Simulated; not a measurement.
# The cost of calculations on CH2ClFOSi

CH2ClFOSi has 7 atoms, and is taken here with a charge of +1 and with spin multiplicity 2. A run at the BHLYP-D4/cc-pVDZ level (88 basis functions) took 3.9 s, on 2 threads of an Arm Neoverse V2. Every run below took under ten seconds.

Neighbour distances include: C–Cl 1.76 Å, Si–O 1.69 Å, Si–C 1.82 Å, C–F 1.34 Å. Single point with forces, run with an electronic-structure code. Settings: cc-pVDZ (88 functions); unrestricted. BHLYP-D4 took 3.9 s on 2 threads of an Arm Neoverse V2. Result: energy −963.57517 hartree.

Another geometry was used too. Neighbour distances include: C–Cl 1.74 Å, Si–O 1.71 Å, Si–C 1.79 Å, C–F 1.42 Å. The geometry need not be a minimum. Single point with forces, run with an electronic-structure code. Settings: aug-cc-pVDZ (141 functions); unrestricted. SVWN5 took 3.3 s on 2 threads of an Arm Neoverse V2. Result: energy −959.54642 hartree.

The BHLYP-D4/cc-pVDZ run was launched with `dft run in.yaml --threads 2 --pin off --events-out ev --progress --plain --max-ram 4352MiB`.

Times are wall-clock times, each measured once on a shared host, where other jobs can slow it. The times of the program are those of a development build of December 2026. Unless noted, its times include a search for a lower state from other starts. Results belong to these settings; their convergence is not shown here.
